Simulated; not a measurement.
# AlBSiHO at 2 levels of theory: results, times and hardware

AlBSiHO (SMILES B=[Si][Al+][O-]) has 5 atoms, and is taken here as neutral and with spin multiplicity 2. A run at the r²SCAN-D4/def2-SVP level (69 basis functions) took 3.3 s, on 1 thread of an Intel Xeon at 2.7 GHz.

Neighbour distances: Al–Si 2.38 Å, Al–O 1.58 Å, B–Si 1.81 Å, B–H 1.16 Å. Single points, computed with an electronic-structure code. Settings: unrestricted. Each one ran with 1 thread of an Intel Xeon at 2.7 GHz.

| Method | Basis | Energy (hartree) | Wall time | Notes |
| --- | --- | --- | --- | --- |
| r²SCAN-D4 | def2-SVP (69 functions) | −632.11013 | 3.3 s | no search from other starts |
| HF | STO-3G (29 functions) | −623.17621 | 2.4 s |  |

No cost ratio is given, since the runs differ in settings. ⟨S²⟩ of the unrestricted determinant reaches 1.45, against 0.75 for a pure spin state.

The r²SCAN-D4/def2-SVP run was launched with `dft run input.yaml --threads 1 --pin off --max-ram 2610MiB --events-out events.jsonl --progress --plain --runs-dir runs`.

Times are wall-clock times, each measured once on a shared host, where other jobs can slow it. The times of the program are those of a development build of December 2026. Unless noted, its times include a search for a lower state from other starts. The results hold for the settings shown, and need not be converged.
